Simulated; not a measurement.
# How long does HSE06 take for Ti13Sn11O48?

The system is a periodic cell of composition Ti13Sn11O48. A run at the HSE06 level (72 atoms, 1×1×1 k mesh) took 4.9 min, on 7 threads of an Arm Neoverse V2. Every run below took under ten minutes.

Starting cell: 72 atoms, space group P1, edges of 9.339, 9.339 and 9.177 Å, angles of 90°, 11.12 Å³ per atom. Relaxation of the atoms and part of the cell, computed with an electronic-structure code. Further output: populations. Settings: plane waves to 420 eV with PAW; a 1×1×1 shifted k mesh; no spin polarisation. PBEsol took 65 s on 7 threads of an Arm Neoverse V2. Result: relaxed volume 11.22 Å³/atom, gap 2.68 eV.

Another cell: 72 atoms, space group P1, edges of 9.368, 9.386 and 9.183 Å, angles of 90°, 11.22 Å³ per atom. Single point with forces, populations and analysis of states, computed with an electronic-structure code. Settings: plane waves to 420 eV with PAW; a 1×1×1 k mesh; no spin polarisation. HSE06 took 4.9 min on 7 threads of an Arm Neoverse V2. Result: gap 3.70 eV, largest force 0.337 eV/Å.

Each time is the wall time of a single run on a host shared with other jobs, which makes it rough. The program was a development build of December 2026, and later builds may differ in speed. Gaps are read on the k mesh, which can miss the band edges. The results hold for the settings shown, and need not be converged.
